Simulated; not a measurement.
# AlBSiH3F: results and run times by method

AlBSiH3F has 7 atoms, and is taken here as neutral and with spin multiplicity 1. A run at the CCSD(T)/def2-TZVPP level (188 basis functions) took 54 s, on 2 threads of an Arm Neoverse V1. Every run below took under a minute.

Neighbour distances include: Al–Si 2.51 Å, B–Si 1.93 Å, Al–B 2.01 Å, Si–H 1.60 Å. No bond of normal length joins HF and AlBSiH2, which come within 2.27 Å. Single points, run with an electronic-structure code. Settings: def2-TZVPP (188 functions). Each run used 2 threads of an Arm Neoverse V1.

| Method | Energy (hartree) | Correlation energy (hartree) | HOMO–LUMO gap (eV) | Wall time | Notes |
| --- | --- | --- | --- | --- | --- |
| PBE-D4 | −657.96518 | – | – | 2.8 s |  |
| r²SCAN-D4 | −658.26111 | – | – | 6.5 s |  |
| B3LYP-D4 | −658.42814 | – | – | 2.8 s |  |
| PBE0-D4 | −658.00891 | – | 2.47 | 3.6 s |  |
| ωB97M-V | −658.29042 | – | – | 12 s |  |
| CCSD(T) | −657.27164 | −0.63218 | – | 54 s | 12 frozen orbitals |

At the same numerical settings on the same kind of machine, r²SCAN-D4 took about 2.4 times as long as PBE-D4, ωB97M-V about 4.2 times and CCSD(T) about 19 times.

The CCSD(T) run was launched with `dft run in.yaml --threads 2 --pin off --events-out ev --progress --plain --max-ram 4352MiB`.

Each time is the wall time of a single run on a shared host, where other jobs can slow it. The program was a development build of December 2026, and later builds may differ in speed. Unless noted, its times include a search for a lower state from other starts. The results hold for the settings shown, and need not be converged.
